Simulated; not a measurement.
# What HF and r²SCAN cost for CH3BF3Ge

CH3BF3Ge (SMILES F[BH][Ge+]([F])[CH2]F) has 9 atoms, and is taken here with a charge of +1 and with spin multiplicity 1. A run at the r²SCAN-D4/def2-SVP level (117 basis functions) needed 2.2 s, on 4 threads of an AMD EPYC 7R43 (Zen 3).

Neighbour distances include: Ge–F 1.75 Å, Ge–C 2.11 Å, B–Ge 2.31 Å, C–F 1.34 Å. Single points, run with an electronic-structure code. Each run used 4 threads of an AMD EPYC 7R43 (Zen 3).
- r²SCAN-D4 (def2-SVP, 117 functions; no search from other starts): 2.2 s; energy −2440.30515 hartree, HOMO–LUMO gap 3.15 eV
- HF (STO-3G, 46 functions): 0.49 s; energy −2409.21310 hartree

No cost ratio is given, since the runs differ in settings.

The r²SCAN-D4/def2-SVP run was launched with `dft run input.yaml --threads 4 --pin off --max-ram 6960MiB --events-out events.jsonl --progress --plain --runs-dir runs`.

Times are wall-clock times, each measured once on a shared host, where other jobs can slow it. The times of the program are those of a development build of December 2026. Unless noted, its times include a search for a lower state from other starts. The results hold for the settings shown, and need not be converged.
